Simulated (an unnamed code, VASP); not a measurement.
# The cost of calculations on PbSn3O

The system is a crystal of composition PbSn3O. A relaxation of cell and atoms at the r²SCAN level (5 atoms, 6×6×6 k mesh) needed 70 s in the unnamed code, on 1 thread of an Arm Neoverse V1.

Starting cell: 5 atoms, space group Pm-3m, edges of 4.334 Å, angles of 90°, 16.28 Å³ per atom. Relaxation of cell and atoms, run with the unnamed code. Settings: plane waves to 500 eV with PAW; a 6×6×6 k mesh; no spin polarisation. r²SCAN took 70 s on 1 thread of an Arm Neoverse V1. Result: relaxed volume 23.85 Å³/atom, no gap.

Another cell: 5 atoms, space group Pm-3m, edges of 4.843 Å, angles of 90°, 22.72 Å³ per atom. Single point, run with VASP 6.6.1. Settings: plane waves to 600 eV with PAW (O, Pb_d, Sn_d); a 4×4×4 k mesh; no spin polarisation; LDA. Result: no gap, pressure 0.1 GPa.

The r²SCAN run was launched with `dft run input.yaml --threads 1 --pin off --max-ram 2560MiB --backend cpu --events-out ev --progress --plain --runs-dir out`.

Times are wall-clock times, each measured once on a host shared with other jobs, which makes it rough. The unnamed code was a development build of December 2026, and later builds may differ in speed. Results belong to these settings; their convergence is not shown here.
